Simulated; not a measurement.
# NaHS2: results and run times by method

NaHS2 has 4 atoms, and is taken here as neutral and with spin multiplicity 1. A run at the CCSD(T)/def2-TZVPP level (130 basis functions) took 11 s, on 2 threads of an Arm Neoverse V2. Every run below took under a minute.

Neighbour distances: S–S 2.09 Å, Na–S 2.51 to 2.71 Å, S–H 1.35 Å. Single points, run with an electronic-structure code. Settings: def2-TZVPP (130 functions). Each run used 2 threads of an Arm Neoverse V2.

| Method | Energy (hartree) | Correlation energy (hartree) | HOMO–LUMO gap (eV) | Wall time | Notes |
| --- | --- | --- | --- | --- | --- |
| PBE-D4 | −958.89275 | – | – | 1.4 s |  |
| r²SCAN-D4 | −959.26371 | – | – | 3.1 s |  |
| B3LYP-D4 | −959.40005 | – | – | 1.9 s |  |
| PBE0-D4 | −958.97010 | – | 3.51 | 1.8 s |  |
| ωB97M-V | −959.28798 | – | – | 7.0 s |  |
| CCSD(T) | −958.14633 | −0.58227 | – | 11 s | 11 frozen orbitals |

On like hardware and at like settings, r²SCAN-D4 took about 2.2 times as long as PBE-D4, ωB97M-V about 5.0 times and CCSD(T) about 7.9 times.

The CCSD(T) run was launched with `dft run in.yaml --threads 2 --pin off --events-out ev --progress --plain --max-ram 4352MiB`.

Times are wall-clock times, each measured once on a shared host, where other jobs can slow it. The program was a development build of December 2026, and later builds may differ in speed. Unless noted, its times include a search for a lower state from other starts. Results belong to these settings; their convergence is not shown here.
